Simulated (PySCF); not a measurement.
# How long does PBE0 take for C4H4FGaS?

C4H4FGaS (SMILES Fc1cs[c]([GaH2])c1) has 11 atoms, and is taken here as neutral and with spin multiplicity 1. An NMR calculation at the PBE0/pcSseg-1 level (170 basis functions) finished in 21 s in PySCF, on 1 thread of an Arm Neoverse V2.

Neighbour distances include: Ga–C 1.99 Å, C–S 1.71 to 1.74 Å, C–F 1.34 Å, C–C 1.36 to 1.41 Å. TDDFT calculation with polarisability, computed with PySCF 2.14.0 (with in-house routines). Settings: def2-SVPD (200 functions); density fitting. ωB97X-D (8 singlets and 3 triplets) took 41 s on 1 thread of an Arm Neoverse V2. Result: lowest singlet excitation 4.79 eV, HOMO–LUMO gap 8.52 eV.

The geometry is the same as above. NMR calculation with field gradients, computed with PySCF 2.14.0 (with in-house routines). Settings: pcSseg-1 (170 functions); density fitting. PBE0 took 21 s on 1 thread of an Arm Neoverse V2. Result: mean C shielding 41.3 ppm, mean H shielding 24.79 ppm, HOMO–LUMO gap 5.12 eV.

Each time is the wall time of a single run on a host shared with other jobs, which makes it rough. Results belong to these settings; their convergence is not shown here.
